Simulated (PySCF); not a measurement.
# The cost of calculations on C8H14

C8H14 (SMILES CC1(C)CC=CCC1) has 22 atoms, and is taken here as neutral and with spin multiplicity 1. A run at the PBE0/def2-SVPD level (272 basis functions) took 83 s in PySCF, on 1 thread of an Intel Xeon at 2.5 GHz. Every run below took under five minutes.

Neighbour distances: C–C 1.34 to 1.54 Å, C–H 1.10 to 1.11 Å. NMR calculation with field gradients, computed with PySCF 2.14.0 (with in-house routines). Settings: pcSseg-1 (206 functions); density fitting; continuum solvent, chloroform. ωB97X-D took 2.1 min on 1 thread of an Intel Xeon at 2.5 GHz. Result: mean C shielding 127.0 ppm, mean H shielding 29.44 ppm, HOMO–LUMO gap 11.21 eV.

The geometry is the same as above. Single point, computed with PySCF 2.14.0 (with in-house routines). Settings: def2-SVPD (272 functions); density fitting; continuum solvent, chloroform. PBE0 took 83 s on 1 thread of an Intel Xeon at 2.5 GHz. Result: energy −312.68929 hartree, HOMO–LUMO gap 7.41 eV, dipole 0.33 D.

Times are wall-clock times, each measured once on a host shared with other jobs, which makes it rough. The results hold for the settings shown, and need not be converged.
